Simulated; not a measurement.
# Timings for C2H11FSi3: HF and r²SCAN

C2H11FSi3 (SMILES F[SiH2]CC([SiH3])[SiH3]) has 17 atoms, and is taken here as neutral and with spin multiplicity 1. A run at the r²SCAN-D4/def2-SVP level (151 basis functions) needed 3.0 s, on 2 threads of an Intel Xeon at 2.7 GHz. Every run below took under ten seconds.

Neighbour distances include: Si–F 1.62 Å, Si–C 1.89 to 1.91 Å, C–C 1.54 Å, Si–H 1.46 to 1.47 Å. Single points, run with an electronic-structure code. Hardware for each run: 2 threads of an Intel Xeon at 2.7 GHz.

| Method | Basis | Energy (hartree) | HOMO–LUMO gap (eV) | Wall time | Notes |
| --- | --- | --- | --- | --- | --- |
| r²SCAN-D4 | def2-SVP (151 functions) | −1050.60829 | 6.87 | 3.0 s | no search from other starts |
| HF | STO-3G (53 functions) | −1036.10893 | – | 0.59 s |  |

No ratio is drawn from the two times, since the runs differ in settings.

The r²SCAN-D4/def2-SVP run was launched with `dft run input.yaml --threads 2 --pin off --max-ram 5220MiB --events-out events.jsonl --progress --plain --runs-dir runs`.

Times are wall-clock times, each measured once on a host shared with other jobs, which makes it rough. The times of the program are those of a development build of December 2026. Unless noted, its times include a search for a lower state from other starts. Results belong to these settings; their convergence is not shown here.
